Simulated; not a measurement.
# What PBE and CAM-B3LYP cost for BNH4OF2

BNH4OF2 has 9 atoms, and is taken here as neutral and with spin multiplicity 1. A geometry optimisation at the CAM-B3LYP/def2-SVP level (90 basis functions) took 18 s, on 4 threads of an Intel Xeon Platinum 8488C (Sapphire Rapids).

Neighbour distances at the start: B–F 1.32 to 1.33 Å, B–N 1.48 Å, O–H 0.97 to 0.98 Å, N–H 1.01 Å. No bond of normal length joins BNH2F2 and H2O, which come within 2.26 Å. Geometry optimisation, run with an electronic-structure code. Settings: def2-SVP (90 functions). CAM-B3LYP took 18 s on 4 threads of an Intel Xeon Platinum 8488C (Sapphire Rapids). Result: energy −356.70829 hartree, dipole 3.77 D.

Neighbour distances at the start: B–F 1.34 to 1.35 Å, B–N 1.41 Å, O–H 0.97 to 0.99 Å, N–H 1.02 Å. No bond of normal length joins BNH2F2 and H2O, which come within 2.12 Å. Geometry optimisation, run with an electronic-structure code. Settings: def2-SVPD (141 functions). PBE-D4 took 52 s on 4 threads of an Arm Neoverse V1. Result: energy −356.48368 hartree, dipole 1.02 D.

The CAM-B3LYP/def2-SVP run was launched with `dft run input.yaml --threads 4 --pin off --max-ram 5120MiB --backend cpu --events-out ev --progress --plain --runs-dir out`.

Times are wall-clock times, each measured once on a host shared with other jobs, which makes it rough. The times of the program are those of a development build of December 2026. Unless noted, its times include a search for a lower state from other starts. Results belong to these settings; their convergence is not shown here.
